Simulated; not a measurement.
The cost of calculations on CHBr2Cl

CHBr2Cl (SMILES ClC(Br)Br) has 5 atoms, and is taken here as neutral and with spin multiplicity 3, which need not be its ground state. A run at the CCSD(T)/def2-SVP level (101 basis functions) needed 5.6 min, on 1 thread of an Arm Neoverse V2. Every run below took under ten minutes.

Neighbour distances: C–Br 1.93 Å, C–Cl 1.75 Å, C–H 1.08 Å. Single points, run with an electronic-structure code. Settings: def2-SVP (101 functions); unrestricted. Each one ran with 1 thread of an Arm Neoverse V2.

Method     Energy (hartree)  Correlation energy (hartree)  Wall time  Notes
PBE        −5645.22828       –                             28 s
revPBE     −5645.70034       –                             29 s
r²SCAN     −5646.16444       –                             71 s
HF         −5641.75929       –                             44 s
B3LYP      −5646.28800       –                             54 s
CAM-B3LYP  −5646.44590       –                             1.7 min
PBE0       −5645.43035       –                             57 s
PBE-QIDH   −5644.63825       –                             65 s       24 frozen orbitals
MP2        −5642.47658       −0.71729                      54 s       24 frozen orbitals
RPA@PBE    −5642.81099       −1.12967                      67 s       24 frozen orbitals
CCSD(T)    −5642.52158       −0.76229                      5.6 min    24 frozen orbitals

No ratio to PBE is drawn for the higher levels, because of different settings or searches for a lower state. MP2 gives 94 % of the correlation energy of CCSD(T).

The CCSD(T) run was launched with:
    dft run input.yaml --threads 1 --pin off --max-ram 3480MiB --events-out events.jsonl --progress --plain --runs-dir runs

Times are wall-clock times, each measured once on a shared host, where other jobs can slow it. The times of the program are those of a development build of December 2026. Unless noted, its times include a search for a lower state from other starts. The results hold for the settings shown, and need not be converged.
